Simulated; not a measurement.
# The cost of calculations on NaLiF

NaLiF has 3 atoms, and is taken here with a charge of +1 and with spin multiplicity 1. A run at the MP2/def2-TZVPD level took 0.86 s, on 1 thread of an Intel Xeon 6975P-C (Granite Rapids). Every run below took under ten seconds.

Neighbour distances: Na–F 2.25 Å. No bond of normal length joins NaF and Li, which come within 3.50 Å. Single points with forces, run with an electronic-structure code. Settings: def2-TZVPD.

| Method | Energy (hartree) | Correlation energy (hartree) | Wall time | Hardware |
| --- | --- | --- | --- | --- |
| HF | −268.64786 | – | 1.1 s | 1 thread, Arm Neoverse N1 |
| MP2 | −269.12242 | −0.47455 | 0.86 s | 1 thread, Intel Xeon 6975P-C (Granite Rapids) |

No ratio is drawn from the two times, since the runs differ in hardware.

Another geometry was used too. Neighbour distances: Na–F 2.78 Å. No bond of normal length joins NaF and Li, which come within 3.71 Å. Single point with forces, run with an electronic-structure code. Settings: def2-TZVPD. CAM-B3LYP-D4 took 2.0 s on 1 thread of an Arm Neoverse V2. Result: energy −269.46375 hartree.

The MP2 run was launched with `dft run input.yaml --threads 1 --pin off --max-ram 2560MiB --backend cpu --events-out ev --progress --plain --runs-dir out`.

Each time is the wall time of a single run on a shared host, where other jobs can slow it. The times of the program are those of a development build of December 2026. Unless noted, its times include a search for a lower state from other starts. The results hold for the settings shown, and need not be converged.
